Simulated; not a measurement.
How long does CCSD(T) take for C2H7BNO?

C2H7BNO (SMILES CN(C)[B]O) has 12 atoms, and is taken here as neutral and with spin multiplicity 2. A run at the CCSD(T)/def2-TZVPP level (253 basis functions) finished in 15 s, on one NVIDIA H100 GPU and 2 threads of an AMD EPYC 7R13 (Zen 3). Every run below took under a minute.

Neighbour distances include: C–N 1.44 Å, B–O 1.35 Å, B–N 1.40 Å, O–H 0.97 Å. Single points, computed with an electronic-structure code. Settings: unrestricted.

Method     Basis                       Energy (hartree)  Correlation energy (hartree)  Dipole (D)  Wall time  Hardware                                            Notes
LDA        def2-TZVPP (253 functions)  −233.32410        –                             –           2.8 s      2 threads, AMD EPYC 7R13 (Zen 3)
BLYP-D4    def2-TZVPP (253 functions)  −235.27779        –                             –           4.6 s      2 threads, AMD EPYC 7R13 (Zen 3)
B97M-V     def2-TZVPP (253 functions)  −235.32512        –                             –           16 s       2 threads, AMD EPYC 7R13 (Zen 3)
r²SCAN-D4  def2-TZVPP (253 functions)  −235.21885        –                             3.01        10 s       2 threads, AMD EPYC 7R13 (Zen 3)                    also forces
BHLYP-D4   def2-TZVPP (253 functions)  −235.22638        –                             –           9.0 s      2 threads, AMD EPYC 7R13 (Zen 3)
HSE06-D4   def2-TZVPP (253 functions)  −235.06507        –                             –           8.5 s      2 threads, AMD EPYC 7R13 (Zen 3)
PBE0-D4    def2-TZVPP (253 functions)  −235.07850        –                             –           7.5 s      2 threads, AMD EPYC 7R13 (Zen 3)
PBE-QIDH   def2-TZVPP (253 functions)  −235.03770        –                             –           12 s       2 threads, AMD EPYC 7R13 (Zen 3)                    5 frozen orbitals
MP2        def2-QZVPP (495 functions)  −234.86887        −0.93617                      –           3.8 s      1 × NVIDIA H100 + 2 threads, AMD EPYC 7R13 (Zen 3)  5 frozen orbitals
RPA@PBE    def2-TZVPP (253 functions)  −235.29987        −1.43159                      –           11 s       2 threads, AMD EPYC 7R13 (Zen 3)                    5 frozen orbitals
CCSD(T)    def2-TZVPP (253 functions)  −234.86826        −0.94701                      –           15 s       1 × NVIDIA H100 + 2 threads, AMD EPYC 7R13 (Zen 3)  5 frozen orbitals

No ratio to LDA/def2-TZVPP is drawn for the higher levels, because of different hardware or settings or searches for a lower state.

The CCSD(T)/def2-TZVPP run was launched with:
    dft run in.yaml --threads 2 --pin off --events-out ev --progress --plain --max-ram 32768MiB --backend cuda --devices 0, --max-vram 18GiB

Each time is the wall time of a single run on a host shared with other jobs, which makes it rough. Other jobs may have used the GPU too. The times of the program are those of a development build of December 2026. Unless noted, its times include a search for a lower state from other starts. Results belong to these settings; their convergence is not shown here.
